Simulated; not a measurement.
# The cost of calculations on CH2AlF2

CH2AlF2 has 6 atoms, and is taken here with a charge of −1 and with spin multiplicity 1. A run at the CCSD(T)/def2-TZVPPD level (199 basis functions) took 2.2 min, on 2 threads of an Arm Neoverse N1. Every run below took under five minutes.

Neighbour distances: C–F 1.30 to 1.31 Å, Al–H 1.68 Å. No bond of normal length joins CF2 and AlH2, which come within 2.99 Å. Single points, computed with an electronic-structure code. Settings: def2-TZVPPD (199 functions). Each one ran with 2 threads of an Arm Neoverse N1.
- PBE-D4: 8.0 s; energy −481.04913 hartree
- r²SCAN-D4: 15 s; energy −481.27942 hartree
- B3LYP-D4: 12 s; energy −481.44819 hartree
- PBE0-D4: 8.5 s; energy −481.05723 hartree, HOMO–LUMO gap 1.10 eV
- ωB97M-V: 18 s; energy −481.32975 hartree
- CCSD(T) (8 frozen orbitals): 2.2 min; energy −480.59496 hartree, correlation energy −0.79680 hartree

On like hardware and at like settings, r²SCAN-D4 took about 1.9 times as long as PBE-D4, ωB97M-V about 2.2 times and CCSD(T) about 16 times. The highest filled level lies above zero in at least one run, where the extra charge is then held only by the finite basis.

The CCSD(T) run was launched with `dft run in.yaml --threads 2 --pin off --events-out ev --progress --plain --max-ram 4352MiB`.

Times are wall-clock times, each measured once on a host shared with other jobs, which makes it rough. The program was a development build of December 2026, and later builds may differ in speed. Unless noted, its times include a search for a lower state from other starts. The results hold for the settings shown, and need not be converged.
